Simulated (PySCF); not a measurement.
# What KT2 and PBE0 cost for C4H4NP

C4H4NP (SMILES c1cncpc1) has 10 atoms, and is taken here as neutral and with spin multiplicity 1. An NMR calculation at the PBE0/pcSseg-1 level (129 basis functions) finished in 17 s in PySCF, on 1 thread of an Arm Neoverse N1. Every run below took under five minutes.

Neighbour distances: C–P 1.74 to 1.75 Å, C–N 1.32 to 1.33 Å, C–C 1.39 to 1.40 Å, C–H 1.09 to 1.10 Å. NMR calculations, run with PySCF 2.14.0 (with in-house routines). Settings: density fitting. Hardware for each run: 1 thread of an Arm Neoverse N1.
- KT2 (pcSseg-2, 279 functions): 76 s; mean C shielding 27.9 ppm, mean H shielding 22.27 ppm, HOMO–LUMO gap 3.23 eV
- PBE0 (pcSseg-1, 129 functions; continuum solvent, chloroform): 17 s; mean C shielding 21.0 ppm, mean H shielding 21.97 ppm, HOMO–LUMO gap 5.36 eV

No ratio is drawn from the two times, since the runs differ in settings.

Each time is the wall time of a single run on a host shared with other jobs, which makes it rough. Results belong to these settings; their convergence is not shown here.
